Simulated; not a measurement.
# GeSiH5SF at 2 levels of theory: results, times and hardware

GeSiH5SF has 9 atoms, and is taken here with a charge of +1 and with spin multiplicity 2. A run at the ωB97X-V/6-31G* level (92 basis functions) finished in 13 s, on 4 threads of an Arm Neoverse V1.

Neighbour distances include: Ge–S 2.24 Å, Si–S 2.11 Å, Si–F 1.60 Å, Ge–H 1.53 to 1.54 Å. Single point, run with an electronic-structure code. Settings: 6-31G* (92 functions); unrestricted; scalar-relativistic. ωB97X-V took 13 s on 4 threads of an Arm Neoverse V1. Result: energy −2885.59219 hartree.

Another geometry was used too. Neighbour distances include: Ge–S 2.06 Å, Si–S 1.94 Å, Si–F 1.47 Å, Ge–H 1.41 Å. The geometry need not be a minimum. Single point with forces, run with an electronic-structure code. Settings: pcseg-2 (211 functions); unrestricted. LDA took 16 s on 4 threads of an Arm Neoverse V1. Result: energy −2860.99201 hartree.

The ωB97X-V/6-31G* run was launched with `dft run in.yaml --threads 4 --pin off --events-out ev --progress --plain --max-ram 10444MiB`.

Times are wall-clock times, each measured once on a host shared with other jobs, which makes it rough. The times of the program are those of a development build of December 2026. Unless noted, its times include a search for a lower state from other starts. Results belong to these settings; their convergence is not shown here.
